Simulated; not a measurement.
# Timings for C3H7F3N2Si: r²SCAN, CCSD(T) and more

C3H7F3N2Si (SMILES N[SiH]1CC(C(F)(F)F)N1) has 16 atoms, and is taken here as neutral and with spin multiplicity 1. A run at the CCSD(T)/def2-SVP level (165 basis functions) needed 1.7 min, on 4 threads of an Arm Neoverse V1. Every run below took under five minutes.

Neighbour distances include: Si–N 1.71 to 1.74 Å, Si–C 1.91 Å, C–F 1.34 to 1.35 Å, C–N 1.45 Å. Single points, run with an electronic-structure code. Each one ran with 4 threads of an Arm Neoverse V1.
- MP2 (def2-TZVPP, 388 functions; 13 frozen orbitals): 20 s; energy −815.90086 hartree, correlation energy −1.77295 hartree
- CCSD(T) (def2-SVP, 165 functions; 13 frozen orbitals): 1.7 min; energy −814.86075 hartree, correlation energy −1.47583 hartree

No ratio is drawn from the two times, since the runs differ in settings.

Another geometry was used too. Neighbour distances include: Si–N 1.71 to 1.72 Å, Si–C 1.92 Å, C–F 1.34 to 1.35 Å, C–N 1.44 Å. Single point, run with an electronic-structure code. Settings: def2-SVP (165 functions); no search from other starts. r²SCAN-D4 took 2.8 s on 4 threads of an Arm Neoverse V1. Result: energy −816.34768 hartree.

The CCSD(T)/def2-SVP run was launched with `dft run input.yaml --threads 4 --pin off --max-ram 7830MiB --events-out events.jsonl --progress --plain --runs-dir runs`.

Times are wall-clock times, each measured once on a shared host, where other jobs can slow it. The program was a development build of December 2026, and later builds may differ in speed. Unless noted, its times include a search for a lower state from other starts. The results hold for the settings shown, and need not be converged.
